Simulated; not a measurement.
The cost of calculations on CH5AlO3Zn

CH5AlO3Zn has 11 atoms, and is taken here as neutral and with spin multiplicity 1. A run at the CCSD(T)/def2-QZVPP level (534 basis functions) took 3.8 min, on one NVIDIA H100 GPU and 2 threads of an AMD EPYC 7R13 (Zen 3).

Neighbour distances include: Zn–O 1.77 Å, Zn–C 1.92 Å, Al–O 1.68 to 1.70 Å, O–H 0.96 Å. Single points, run with an electronic-structure code.

Method     Basis                       Energy (hartree)  Dipole (D)  Wall time  Hardware                                                 Notes
LDA        def2-TZVPP                  −2283.01584       1.38        4.5 s      8 threads, Intel Xeon at 2.5 GHz (Skylake/Cascade Lake)  also forces
PBE-D4     def2-TZVPP                  −2288.25449       1.32        6.1 s      8 threads, Intel Xeon at 2.5 GHz (Skylake/Cascade Lake)  also forces
B97M-V     def2-TZVPP                  −2288.46200       1.30        16 s       8 threads, Intel Xeon at 2.5 GHz (Skylake/Cascade Lake)  also forces
r²SCAN-D4  def2-TZVPP                  −2288.77928       1.34        11 s       8 threads, Intel Xeon at 2.5 GHz (Skylake/Cascade Lake)  also forces
B3LYP-D4   def2-TZVPP                  −2289.03913       1.37        10 s       8 threads, Intel Xeon at 2.5 GHz (Skylake/Cascade Lake)  also forces
PBE0-D4    def2-TZVPP                  −2288.29594       1.36        12 s       8 threads, Intel Xeon at 2.5 GHz (Skylake/Cascade Lake)  also forces
ωB97M-V    def2-TZVPP                  −2288.75090       1.31        24 s       8 threads, Intel Xeon at 2.5 GHz (Skylake/Cascade Lake)  also forces
B2PLYP     def2-TZVPP                  −2288.38061       –           21 s       8 threads, Intel Xeon at 2.5 GHz (Skylake/Cascade Lake)
MP2        def2-TZVPP                  −2286.90934       –           10 s       8 threads, Intel Xeon at 2.5 GHz (Skylake/Cascade Lake)
CCSD(T)    def2-TZVPP                  −2286.92637       –           7.1 min    8 threads, Intel Xeon at 2.5 GHz (Skylake/Cascade Lake)
CCSD(T)    def2-QZVPP (534 functions)  −2287.40910       –           3.8 min    1 × NVIDIA H100 + 2 threads, AMD EPYC 7R13 (Zen 3)

On like hardware and at like settings, r²SCAN-D4/def2-TZVPP took about 1.7 times as long as PBE-D4/def2-TZVPP, and ωB97M-V/def2-TZVPP about 3.9 times. No ratio to PBE-D4/def2-TZVPP is drawn for some of the others, since the runs differ in hardware or settings.

The CCSD(T)/def2-TZVPP run was launched with:
    dft run input.yaml --threads 8 --pin off --max-ram 18432MiB --backend cpu --events-out ev --progress --plain --runs-dir out

Times are wall-clock times, each measured once on a host shared with other jobs, which makes it rough. Other jobs may have used the GPU too. The program was a development build of December 2026, and later builds may differ in speed. Unless noted, its times include a search for a lower state from other starts. Results belong to these settings; their convergence is not shown here.
